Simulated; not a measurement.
Si2NH5O2 at 8 levels of theory: results, times and hardware

Si2NH5O2 has 10 atoms, and is taken here as neutral and with spin multiplicity 1. A run at the CCSD(T)/def2-TZVPP level (247 basis functions) finished in 2.6 min, on 4 threads of an Arm Neoverse V1.

Neighbour distances: Si–O 1.53 to 1.76 Å, Si–N 2.03 Å, Si–H 1.47 to 1.53 Å, N–H 1.01 to 1.04 Å. Single points, run with an electronic-structure code. Each one ran with 4 threads of an Arm Neoverse V1.

Method     Basis                       Energy (hartree)  Correlation energy (hartree)  HOMO–LUMO gap (eV)  Dipole (D)  Wall time  Notes
PBE-D4     def2-TZVPP (247 functions)  −786.88103        –                             2.74                1.82        3.1 s      also forces
r²SCAN-D4  def2-TZVPP (247 functions)  −787.24063        –                             3.14                1.83        6.0 s      also forces
PBE0-D4    def2-TZVPP (247 functions)  −786.92994        –                             4.61                –           3.3 s
ωB97M-V    def2-TZVPP (247 functions)  −787.29514        –                             8.61                1.64        13 s       also forces
ωB97X-V    def2-TZVPP (247 functions)  −787.22947        –                             8.96                –           8.0 s
B2PLYP     def2-TZVPP (247 functions)  −787.02182        –                             –                   –           6.5 s      13 frozen orbitals
MP2        def2-QZVPP (461 functions)  −786.17803        −0.99934                      –                   –           24 s       13 frozen orbitals
CCSD(T)    def2-TZVPP (247 functions)  −786.14491        −0.99471                      –                   –           2.6 min    13 frozen orbitals

At the same numerical settings on the same kind of machine, r²SCAN-D4/def2-TZVPP took about 2.0 times as long as PBE-D4/def2-TZVPP, and ωB97M-V/def2-TZVPP about 4.3 times. No ratio to PBE-D4/def2-TZVPP is drawn for the other higher levels, since the runs differ in settings.

The CCSD(T)/def2-TZVPP run was launched with:
    dft run in.yaml --threads 4 --pin off --events-out ev --progress --plain --max-ram 10444MiB

Each time is the wall time of a single run on a host shared with other jobs, which makes it rough. The times of the program are those of a development build of December 2026. Unless noted, its times include a search for a lower state from other starts. Results belong to these settings; their convergence is not shown here.
